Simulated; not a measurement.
# SnSiHClF: results and run times by method

SnSiHClF (SMILES Cl.[F][Sn][Si]) has 5 atoms, and is taken here as neutral and with spin multiplicity 2. A run at the r²SCAN-D4/def2-SVP level (81 basis functions) finished in 11 s, on 1 thread of an Intel Xeon at 2.5 GHz (Skylake/Cascade Lake). Every run below took under a minute.

Neighbour distances: Sn–Si 2.57 Å, Sn–F 2.17 Å, Cl–H 1.28 Å. No bond of normal length joins HCl and SnSiF, which come within 1.79 Å. Single points, computed with an electronic-structure code. Settings: unrestricted. Each one ran with 1 thread of an Intel Xeon at 2.5 GHz (Skylake/Cascade Lake).
- r²SCAN-D4 (def2-SVP, 81 functions; no search from other starts; core potential): 11 s; energy −1064.05582 hartree
- HF (STO-3G, 51 functions): 25 s; energy −6801.93187 hartree

No cost ratio is given, since the runs differ in settings. ⟨S²⟩ of the unrestricted determinant reaches 1.29, against 0.75 for a pure spin state.

The r²SCAN-D4/def2-SVP run was launched with `dft run input.yaml --threads 1 --pin off --max-ram 2610MiB --events-out events.jsonl --progress --plain --runs-dir runs`.

Each time is the wall time of a single run on a shared host, where other jobs can slow it. The program was a development build of December 2026, and later builds may differ in speed. Unless noted, its times include a search for a lower state from other starts. The results hold for the settings shown, and need not be converged.
